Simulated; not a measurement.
The cost of calculations on C2H5FSZn

C2H5FSZn (SMILES [CH3][Zn][S]CF) has 10 atoms, and is taken here as neutral and with spin multiplicity 1. A run at the CCSD(T)/def2-TZVPP level (269 basis functions) finished in 5.9 min, on 4 threads of an Arm Neoverse V1.

Neighbour distances include: Zn–S 2.20 Å, Zn–C 1.93 Å, C–S 1.80 Å, C–F 1.40 Å. Single points, run with an electronic-structure code. Hardware for each run: 4 threads of an Arm Neoverse V1.

Method        Basis                       Energy (hartree)  Correlation energy (hartree)  HOMO–LUMO gap (eV)  Dipole (D)  Wall time  Notes
LDA           def2-TZVPP (269 functions)  −2351.12045       –                             4.41                –           1.8 s
revPBE-D4     def2-TZVPP (269 functions)  −2356.53473       –                             4.57                –           3.0 s
B97M-V        def2-TZVPP (269 functions)  −2356.27007       –                             4.97                –           15 s
r²SCAN-D4     def2-TZVPP (269 functions)  −2356.63527       –                             5.10                0.60        7.5 s      also forces
CAM-B3LYP-D4  def2-TZVPP (269 functions)  −2356.82379       –                             8.67                –           6.0 s
HSE06-D4      def2-TZVPP (269 functions)  −2356.17102       –                             5.76                –           6.0 s
PBE0-D4       def2-TZVPP (269 functions)  −2356.18923       –                             6.53                –           5.5 s
PBE-QIDH      def2-TZVPP (269 functions)  −2355.82766       –                             –                   –           9.0 s      17 frozen orbitals
MP2           def2-QZVPP (491 functions)  −2354.96585       −1.38263                      –                   –           32 s       17 frozen orbitals
RPA@PBE       def2-TZVPP (269 functions)  −2355.32840       −1.89146                      –                   –           8.0 s      17 frozen orbitals
CCSD(T)       def2-TZVPP (269 functions)  −2354.84133       −1.31893                      –                   –           5.9 min    17 frozen orbitals

At the same numerical settings on the same kind of machine, PBE-QIDH/def2-TZVPP took about 5.0 times as long as LDA/def2-TZVPP, RPA@PBE/def2-TZVPP about 4.4 times and CCSD(T)/def2-TZVPP about 200 times. No ratio to LDA/def2-TZVPP is drawn for r²SCAN-D4/def2-TZVPP or MP2/def2-QZVPP, since the runs differ in settings.

The CCSD(T)/def2-TZVPP run was launched with:
    dft run in.yaml --threads 4 --pin off --events-out ev --progress --plain --max-ram 10444MiB

Times are wall-clock times, each measured once on a host shared with other jobs, which makes it rough. The times of the program are those of a development build of December 2026. Unless noted, its times include a search for a lower state from other starts. The results hold for the settings shown, and need not be converged.
